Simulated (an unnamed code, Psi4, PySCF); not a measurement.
# C4H3: results and run times by method

C4H3 (SMILES [C-]#CC=C) has 7 atoms, and is taken here with a charge of −1 and with spin multiplicity 1. A run at the CCSD(T)/6-311+G** level (106 basis functions) took 56 s in Psi4, on 1 thread of an Intel Xeon Platinum 8375C (Ice Lake).

Neighbour distances: C–C 1.24 to 1.40 Å, C–H 1.08 to 1.10 Å. Single points, run with Psi4 1.11. Settings: 6-311+G** (106 functions).

| Method | Energy (hartree) | Correlation energy (hartree) | HOMO–LUMO gap (eV) | Wall time | Hardware | Notes |
| --- | --- | --- | --- | --- | --- | --- |
| PBE | −153.96589 | – | 3.22 | 20 s | 1 thread, Intel Xeon Platinum 8559C (Emerald Rapids) |  |
| TPSS | −154.20021 | – | 3.43 | 50 s | 1 thread, Intel Xeon Platinum 8559C (Emerald Rapids) | also forces |
| DSD-PBEP86 | −153.83389 | – | – | 29 s | 1 thread, Intel Xeon Platinum 8259CL (Cascade Lake) | 4 frozen orbitals; density fitting for correlation |
| MP3 | −153.70275 | −0.56549 | – | 18 s | 1 thread, Intel Xeon Platinum 8259CL (Cascade Lake) | 4 frozen orbitals |
| CCSD(T) | −153.74032 | −0.60305 | – | 56 s | 1 thread, Intel Xeon Platinum 8375C (Ice Lake) | 4 frozen orbitals |

No ratio to PBE is drawn for the higher levels, since the runs differ in hardware or settings.

Another geometry was used too. Neighbour distances: C–C 1.26 to 1.41 Å, C–H 1.09 to 1.11 Å. Single points, run with the unnamed code. Hardware for each run: 2 threads of an Intel Xeon 6975P-C (Granite Rapids).

| Method | Basis | Energy (hartree) | Correlation energy (hartree) | HOMO–LUMO gap (eV) | Notes |
| --- | --- | --- | --- | --- | --- |
| PBE0 | def2-TZVPD (175 functions) | −153.98747 | – | 4.92 | also forces |
| MP2 | def2-TZVPPD (199 functions) | −153.78746 | −0.63380 | – | 4 frozen orbitals |
| CCSD(T) | def2-SVPD (104 functions) | −153.58382 | −0.59976 | – | 4 frozen orbitals |

No ratio to PBE0/def2-TZVPD is drawn for MP2/def2-TZVPPD or CCSD(T)/def2-SVPD, since the runs differ in settings.

Neighbour distances: C–C 1.24 to 1.40 Å, C–H 1.08 to 1.10 Å. NMR calculations, run with PySCF 2.14.0 (with in-house routines). Settings: density fitting. Each one ran with 1 thread of an Arm Neoverse N1.

| Method | Basis | Mean C shielding (ppm) | Mean H shielding (ppm) | HOMO–LUMO gap (eV) | Notes |
| --- | --- | --- | --- | --- | --- |
| BLYP | MINI (23 functions) | 86.9 | 26.11 | 2.36 | also field gradients and a triplet excitation |
| PBE0 | ANO-RCC-VDZP (71 functions) | 55.3 | 26.87 | 4.82 |  |

No cost ratio is given, since the runs differ in settings.

The CCSD(T)/6-311+G** run was launched with `psi4 job.in job.out -n 1`.

Times are wall-clock times, each measured once on a host shared with other jobs, which makes it rough. Results belong to these settings; their convergence is not shown here.
